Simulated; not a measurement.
# The cost of calculations on C2H4BN

C2H4BN has 8 atoms, and is taken here as neutral and with spin multiplicity 1. A run at the CCSD(T)/def2-TZVPP level (180 basis functions) needed 43 s, on 2 threads of an Arm Neoverse V1. Every run below took under a minute.

Neighbour distances include: C–N 1.44 Å, B–N 1.73 Å, C–C 1.36 Å, B–C 1.54 to 1.98 Å. Single points, run with an electronic-structure code. Settings: def2-TZVPP (180 functions). Each one ran with 2 threads of an Arm Neoverse V1.
- PBE-D4: 1.9 s; energy −157.92296 hartree
- r²SCAN-D4: 3.7 s; energy −158.02917 hartree
- B3LYP-D4: 2.5 s; energy −158.13895 hartree
- PBE0-D4: 2.5 s; energy −157.93328 hartree, HOMO–LUMO gap 3.60 eV
- ωB97M-V: 8.5 s; energy −158.05795 hartree
- CCSD(T) (4 frozen orbitals): 43 s; energy −157.77655 hartree, correlation energy −0.68293 hartree

At the same numerical settings on the same kind of machine, r²SCAN-D4 took about 2.0 times as long as PBE-D4, ωB97M-V about 4.5 times and CCSD(T) about 22 times.

The CCSD(T) run was launched with `dft run in.yaml --threads 2 --pin off --events-out ev --progress --plain --max-ram 4352MiB`.

Times are wall-clock times, each measured once on a shared host, where other jobs can slow it. The times of the program are those of a development build of December 2026. Unless noted, its times include a search for a lower state from other starts. The results hold for the settings shown, and need not be converged.
